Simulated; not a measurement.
# SnNH2Cl at 2 levels of theory: results, times and hardware

SnNH2Cl has 5 atoms, and is taken here as neutral and with spin multiplicity 1. A run at the r²SCAN-D4/def2-SVP level (68 basis functions) finished in 3.3 s, on 1 thread of an AMD EPYC (Zen 3). Every run below took under ten seconds.

Neighbour distances: Sn–N 1.83 Å, Cl–H 1.31 Å, N–H 1.01 Å. No bond of normal length joins HCl and SnNH, which come within 1.85 Å. Single points, run with an electronic-structure code. Each one ran with 1 thread of an AMD EPYC (Zen 3).

| Method | Basis | Energy (hartree) | HOMO–LUMO gap (eV) | Wall time | Notes |
| --- | --- | --- | --- | --- | --- |
| r²SCAN-D4 | def2-SVP (68 functions) | −730.25831 | 3.76 | 3.3 s | no search from other starts; core potential |
| HF | STO-3G (43 functions) | −6472.68474 | – | 1.4 s |  |

No ratio is drawn from the two times, since the runs differ in settings.

The r²SCAN-D4/def2-SVP run was launched with `dft run input.yaml --threads 1 --pin off --max-ram 2610MiB --events-out events.jsonl --progress --plain --runs-dir runs`.

Each time is the wall time of a single run on a host shared with other jobs, which makes it rough. The program was a development build of December 2026, and later builds may differ in speed. Unless noted, its times include a search for a lower state from other starts. Results belong to these settings; their convergence is not shown here.
